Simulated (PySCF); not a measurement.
# The cost of calculations on C3H5NO2

C3H5NO2 (SMILES C=C(O)C(N)=O) has 11 atoms, and is taken here as neutral and with spin multiplicity 1. A run at the ωB97X-D3(BJ)/def2-TZVP level (216 basis functions) finished in 11 s in PySCF, on 1 thread of an Intel Xeon Platinum 8488C (Sapphire Rapids).

Neighbour distances include: C–O 1.22 to 1.33 Å, C–N 1.34 Å, C–C 1.34 to 1.51 Å, O–H 0.98 Å. TDDFT calculation with polarisability, run with PySCF 2.14.0 (with in-house routines). Settings: def2-SVPD (166 functions); density fitting. CAM-B3LYP (6 singlets) took 16 s on 1 thread of an Intel Xeon Platinum 8488C (Sapphire Rapids). Result: lowest singlet excitation 5.40 eV, HOMO–LUMO gap 8.28 eV.

The geometry is the same as above. Single point, run with PySCF 2.14.0 (with in-house routines). Settings: def2-TZVP (216 functions); density fitting; continuum solvent, 1,4-dioxane. ωB97X-D3(BJ) took 11 s on 1 thread of an Intel Xeon Platinum 8488C (Sapphire Rapids). Result: energy −322.75997 hartree, HOMO–LUMO gap 10.47 eV, dipole 4.26 D.

Times are wall-clock times, each measured once on a shared host, where other jobs can slow it. The results hold for the settings shown, and need not be converged.
